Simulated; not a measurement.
# The cost of calculations on MgIn31O47

The system is a supercell of composition MgIn31O47 with a charge of +1 per cell. A run at the HSE06 level (79 atoms, 1×1×1 k mesh) needed 12 s, on one NVIDIA H100 GPU and 4 threads of an AMD EPYC 7R13 (Zen 3).

Cell: 79 atoms, edges of 10.289 Å, angles of 90°, 13.79 Å³ per atom. Single points with forces, run with an electronic-structure code. Settings: no spin polarisation. Each one ran with one NVIDIA H100 GPU and 4 threads of an AMD EPYC 7R13 (Zen 3).

| Method | Basis | k mesh | Gap (eV) | Largest force (eV/Å) | Wall time |
| --- | --- | --- | --- | --- | --- |
| PBE | PAW (an earlier set), 420 eV | 1×1×1 shifted | 1.89 | 0.063 | 2.1 s |
| r²SCAN | PAW (an earlier set), 500 eV | 1×1×1 | 1.29 | 0.227 | 2.9 s |
| HSE06 | PAW (an earlier set), 420 eV | 1×1×1 | 2.24 | 0.368 | 12 s |

No ratio to PBE is drawn for r²SCAN or HSE06, since the runs differ in settings.

Each time is the wall time of a single run on a shared host, where other jobs can slow it. Other jobs may have used the GPU too. The program was a development build of December 2026, and later builds may differ in speed. Gaps lie between the cell's highest filled and lowest empty level on the k mesh. Results belong to these settings; their convergence is not shown here.
